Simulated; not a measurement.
# The cost of calculations on BSiNH6O

BSiNH6O has 10 atoms, and is taken here as neutral and with spin multiplicity 1. A run at the CCSD(T)/def2-TZVPP level (219 basis functions) finished in 96 s, on 2 threads of an Arm Neoverse V1. Every run below took under five minutes.

Neighbour distances include: Si–O 1.65 Å, Si–N 1.87 Å, B–Si 1.94 Å, B–N 1.64 Å. Single points, computed with an electronic-structure code. Each one ran with 2 threads of an Arm Neoverse V1.

| Method | Basis | Energy (hartree) | Correlation energy (hartree) | HOMO–LUMO gap (eV) | Dipole (D) | Wall time | Notes |
| --- | --- | --- | --- | --- | --- | --- | --- |
| BLYP-D4 | def2-TZVPP (219 functions) | −448.01021 | – | 4.77 | – | 2.8 s |  |
| revPBE-D4 | def2-TZVPP (219 functions) | −447.95990 | – | 4.83 | – | 2.6 s |  |
| B97M-V | def2-TZVPP (219 functions) | −447.95577 | – | 5.25 | – | 12 s |  |
| r²SCAN-D4 | def2-TZVPP (219 functions) | −447.94053 | – | 5.35 | 4.03 | 6.5 s | also forces |
| HSE06-D4 | def2-TZVPP (219 functions) | −447.73693 | – | 6.00 | – | 3.8 s |  |
| LC-ωPBE | def2-TZVPP (219 functions) | −447.86553 | – | 11.53 | – | 3.2 s |  |
| PBE0-D4 | def2-TZVPP (219 functions) | −447.75236 | – | 6.77 | – | 3.4 s |  |
| PBE-QIDH | def2-TZVPP (219 functions) | −447.64068 | – | – | – | 6.5 s | 8 frozen orbitals |
| MP2 | def2-QZVPP (421 functions) | −447.30470 | −0.75009 | – | – | 25 s | 8 frozen orbitals |
| RPA@PBE | def2-TZVPP (219 functions) | −447.64654 | −1.15606 | – | – | 6.5 s | 8 frozen orbitals |
| CCSD(T) | def2-TZVPP (219 functions) | −447.29911 | −0.76130 | – | – | 96 s | 8 frozen orbitals |

At the same numerical settings on the same kind of machine, PBE-QIDH/def2-TZVPP took about 2.3 times as long as BLYP-D4/def2-TZVPP, RPA@PBE/def2-TZVPP about 2.3 times and CCSD(T)/def2-TZVPP about 34 times. No ratio to BLYP-D4/def2-TZVPP is drawn for r²SCAN-D4/def2-TZVPP or MP2/def2-QZVPP, since the runs differ in settings.

The CCSD(T)/def2-TZVPP run was launched with `dft run in.yaml --threads 2 --pin off --events-out ev --progress --plain --max-ram 4352MiB`.

Each time is the wall time of a single run on a shared host, where other jobs can slow it. The times of the program are those of a development build of December 2026. Unless noted, its times include a search for a lower state from other starts. Results belong to these settings; their convergence is not shown here.
